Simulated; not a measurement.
# Zr27WO54F6: results and run times by method

The system is a slab of composition Zr27WO54F6. A run at the HSE06-D3(BJ) level (88 atoms, 1×1×1 k mesh) finished in 16 s, on one NVIDIA H100 GPU and 4 threads of an AMD EPYC 7R13 (Zen 3). Every run below took under a minute.

Cell: 88 atoms, edges of 10.798, 10.798 and 22.847 Å, angles of 90°, 90° and 60°. Single points, computed with an electronic-structure code. Settings: a 1×1×1 k mesh; no spin polarisation. Hardware for each run: one NVIDIA H100 GPU and 4 threads of an AMD EPYC 7R13 (Zen 3).

| Method | Basis | Gap (eV) | Largest force (eV/Å) | Wall time | Notes |
| --- | --- | --- | --- | --- | --- |
| PBE | PAW, 420 eV | 2.22 | 0.596 | 4.0 s | also forces |
| r²SCAN | PAW, 500 eV | 2.44 | 0.633 | 3.7 s | also forces |
| HSE06-D3(BJ) | PAW, 420 eV | 3.44 | – | 16 s |  |

No ratio to PBE is drawn for r²SCAN or HSE06-D3(BJ), since the runs differ in settings. From PBE to HSE06-D3(BJ) the gap goes from 2.22 to 3.44 eV. The forces show that the atoms are well away from equilibrium.

Times are wall-clock times, each measured once on a shared host, where other jobs can slow it. Other jobs may have used the GPU too. The times of the program are those of a development build of December 2026. Gaps lie between the cell's highest filled and lowest empty level on the k mesh. Results belong to these settings; their convergence is not shown here.
